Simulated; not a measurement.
# Rh5Al at 2 levels of theory: results, times and hardware

The system is a crystal of composition Rh5Al. A relaxation of cell and atoms at the r²SCAN level (6 atoms, 6×6×6 k mesh) finished in 95 s, on 1 thread of an Arm Neoverse V1. Every run below took under five minutes.

Starting cell: 6 atoms, space group P6/mmm, edges of 4.908, 4.908 and 4.064 Å, angles of 90°, 90° and 120°, 14.13 Å³ per atom. Relaxation of cell and atoms, computed with an electronic-structure code. Settings: plane waves to 500 eV with PAW; a 6×6×6 k mesh; no spin polarisation. r²SCAN took 95 s on 1 thread of an Arm Neoverse V1. Result: relaxed volume 15.64 Å³/atom, no gap.

Starting cell: 6 atoms, space group P6/mmm, edges of 4.930, 4.930 and 4.403 Å, angles of 90°, 90° and 120°, 15.44 Å³ per atom. Relaxation of cell and atoms, run with an electronic-structure code. Settings: plane waves to 420 eV with PAW; a 12×12×8 k mesh; no spin polarisation. PBEsol took 62 s on 1 thread of an Arm Neoverse V2. Result: relaxed volume 15.43 Å³/atom, no gap.

The r²SCAN run was launched with `dft run input.yaml --threads 1 --pin off --max-ram 2560MiB --backend cpu --events-out ev --progress --plain --runs-dir out`.

Times are wall-clock times, each measured once on a host shared with other jobs, which makes it rough. The program was a development build of December 2026, and later builds may differ in speed. Results belong to these settings; their convergence is not shown here.
